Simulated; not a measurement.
# BGe2H4F at 2 levels of theory: results, times and hardware

BGe2H4F (SMILES [BH2][GeH2][Ge][F]) has 8 atoms, and is taken here as neutral and with spin multiplicity 1. A run at the r²SCAN-D4/def2-SVP level (112 basis functions) finished in 1.1 s, on 2 threads of an Intel Xeon 6975P-C (Granite Rapids). Every run below took under ten seconds.

Neighbour distances include: Ge–Ge 2.53 Å, Ge–F 1.82 Å, B–Ge 1.98 Å, Ge–H 1.52 Å. Single points, run with an electronic-structure code. Each run used 2 threads of an Intel Xeon 6975P-C (Granite Rapids).

| Method | Basis | Energy (hartree) | HOMO–LUMO gap (eV) | Wall time | Notes |
| --- | --- | --- | --- | --- | --- |
| r²SCAN-D4 | def2-SVP (112 functions) | −4280.38371 | 2.06 | 1.1 s | no search from other starts |
| HF | STO-3G (50 functions) | −4228.20622 | – | 0.18 s |  |

No ratio is drawn from the two times, since the runs differ in settings.

The r²SCAN-D4/def2-SVP run was launched with `dft run input.yaml --threads 2 --pin off --max-ram 4350MiB --events-out events.jsonl --progress --plain --runs-dir runs`.

Times are wall-clock times, each measured once on a host shared with other jobs, which makes it rough. The program was a development build of December 2026, and later builds may differ in speed. Unless noted, its times include a search for a lower state from other starts. Results belong to these settings; their convergence is not shown here.
